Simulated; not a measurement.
# The cost of calculations on Li8La7Ge10

The system is a periodic cell of composition Li8La7Ge10. A run at the r²SCAN level (25 atoms, 5×5×7 k mesh) took 6.8 min, on 2 threads of an Arm Neoverse V2. Every run below took under ten minutes.

Cell: 25 atoms, space group Cmmm, edges of 17.368, 17.368 and 4.517 Å, angles of 90°, 90° and 156.8°, 21.44 Å³ per atom. Single points with forces, stress, populations and field gradients, computed with an electronic-structure code. Settings: a 5×5×7 k mesh; no spin polarisation. Each one ran with 2 threads of an Arm Neoverse V2.
- LDA (plane waves to 420 eV with PAW): 3.4 min; no gap, pressure −3.4 GPa, largest force 0.129 eV/Å
- r²SCAN (plane waves to 500 eV with PAW; also fields on a grid): 6.8 min; no gap, pressure 0.6 GPa, largest force 0.186 eV/Å

No ratio is drawn from the two times, since the runs differ in settings.

The r²SCAN run was launched with `dft run input.yaml --threads 2 --pin off --max-ram 5120MiB --backend cpu --events-out ev --progress --plain --runs-dir out`.

Each time is the wall time of a single run on a shared host, where other jobs can slow it. The program was a development build of December 2026, and later builds may differ in speed. The results hold for the settings shown, and need not be converged.
